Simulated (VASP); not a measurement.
# PaNi2 at 2 levels of theory: results, times and hardware

The system is a crystal of composition PaNi2. A run at the r²SCAN level (3 atoms, 10×10×10 k mesh) finished in 21 min in VASP, with 1 MPI rank on an Intel Xeon.

Cell: 3 atoms, space group P6/mmm, edges of 4.179, 4.179 and 3.271 Å, angles of 90°, 90° and 120°, 16.49 Å³ per atom. Single points with forces, stress and populations, run with VASP 6.6.1. Settings: a 10×10×10 k mesh; spin-polarised.
- PBE (plane waves to 600 eV with PAW (Ni, Pa)): 7.5 min with 1 MPI rank on an AMD EPYC (Zen 5); no gap, pressure −0.3 GPa
- r²SCAN (plane waves to 800 eV with PAW (Ni, Pa)): 21 min with 1 MPI rank on an Intel Xeon; no gap, pressure −3.7 GPa

No cost ratio is given, since the runs differ in hardware and settings. The time of r²SCAN includes a first step with PBE, which took 7.1 min.

Each step of the r²SCAN run was launched with `mpirun -np 1 vasp_std > vasp.out`.

Each time is the wall time of a single run on a shared host, where other jobs can slow it. Some runs may not have reached the lowest state. The results hold for the settings shown, and need not be converged.
